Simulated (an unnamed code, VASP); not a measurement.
# How long does HSE06 take for K32F32?

The system is a supercell of composition K32F32. A run at the HSE06 level (64 atoms, 1×1×1 shifted k mesh) took 26 s in the unnamed code, on one NVIDIA GB300 GPU and 8 threads of an Arm Neoverse V2.

Cell: 64 atoms, edges of 10.612 Å, angles of 90°, 18.67 Å³ per atom. Single point with forces, populations and analysis of states, run with the unnamed code. Settings: plane waves to 420 eV with PAW; a 1×1×1 shifted k mesh; no spin polarisation; symmetry off. HSE06 took 26 s on one NVIDIA GB300 GPU and 8 threads of an Arm Neoverse V2. Result: gap 8.81 eV, largest force 0.016 eV/Å.

The cell is the same as above. Single point with forces and stress, run with VASP 6.6.1. Settings: plane waves to 520 eV with PAW (F, K_sv); a 1×1×1 shifted k mesh; no spin polarisation; symmetry off. PBEsol result: gap 6.64 eV, pressure 0.0 GPa, largest force 0.017 eV/Å.

The HSE06 run was launched with `dft run in.yaml --threads 8 --pin off --max-ram 118750MiB --runs-dir r --events-out ev --progress --plain --backend cuda --devices 0,`.

Times are wall-clock times, each measured once on a shared host, where other jobs can slow it. Other jobs may have used the GPU too. The unnamed code was a development build of December 2026, and later builds may differ in speed. Gaps lie between the cell's highest filled and lowest empty level on the k mesh. Results belong to these settings; their convergence is not shown here.
